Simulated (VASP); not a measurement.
# Timings for PNH6O4: PBE and r²SCAN

The system is a periodic cell of composition PNH6O4. A run at the r²SCAN level (24 atoms, 4×4×4 k mesh) needed 33 min in VASP, with 1 MPI rank on an Intel Xeon Platinum 8259CL (Cascade Lake).

Cell: 24 atoms, space group Fdd2, edges of 6.601, 6.563 and 7.523 Å, angles of 55.4°, 54.9° and 69.7°, 9.14 Å³ per atom. Single points with forces, stress and field gradients, run with VASP 6.6.1. Settings: plane waves to 520 eV with PAW (H, N, O, P); a 4×4×4 k mesh; no spin polarisation.

| Method | Gap (eV) | Pressure (GPa) | Largest force (eV/Å) | Wall time | Hardware |
| --- | --- | --- | --- | --- | --- |
| PBE | 5.36 | 0.0 | 0.121 | 7.3 min | 1 MPI rank, AMD EPYC 7R13 (Zen 3) |
| r²SCAN | 5.88 | −4.3 | 0.730 | 33 min | 1 MPI rank, Intel Xeon Platinum 8259CL (Cascade Lake) |

No ratio is drawn from the two times, since the runs differ in hardware and settings. The gap is 0.52 eV wider with r²SCAN than with PBE. The time of r²SCAN includes a first step with PBE, which took 6.5 min. A busy host probably lengthened the runs of PBE and r²SCAN.

Each step of the r²SCAN run was launched with `mpirun -np 1 vasp_std > vasp.out`.

Each time is the wall time of a single run on a shared host, where other jobs can slow it. Gaps are read on the k mesh, which can miss the band edges. The results hold for the settings shown, and need not be converged.
